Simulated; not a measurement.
# C2H5CdF: results and run times by method

C2H5CdF has 9 atoms, and is taken here as neutral and with spin multiplicity 1. A run at the r²SCAN-D4/def2-SVP level (98 basis functions) finished in 2.8 s, on 2 threads of an Arm Neoverse V2. Every run below took under ten seconds.

Neighbour distances: Cd–C 2.14 Å, C–F 1.39 Å, C–H 1.09 to 1.12 Å. No bond of normal length joins CH3F and CH2Cd, which come within 2.41 Å. Single points, run with an electronic-structure code. Each run used 2 threads of an Arm Neoverse V2.

| Method | Basis | Energy (hartree) | HOMO–LUMO gap (eV) | Wall time | Notes |
| --- | --- | --- | --- | --- | --- |
| r²SCAN-D4 | def2-SVP (98 functions) | −346.47917 | 1.56 | 2.8 s | no search from other starts; core potential |
| HF | STO-3G (47 functions) | −5587.14504 | – | 0.39 s |  |

No ratio is drawn from the two times, since the runs differ in settings.

The r²SCAN-D4/def2-SVP run was launched with `dft run input.yaml --threads 2 --pin off --max-ram 5220MiB --events-out events.jsonl --progress --plain --runs-dir runs`.

Times are wall-clock times, each measured once on a shared host, where other jobs can slow it. The times of the program are those of a development build of December 2026. Unless noted, its times include a search for a lower state from other starts. The results hold for the settings shown, and need not be converged.
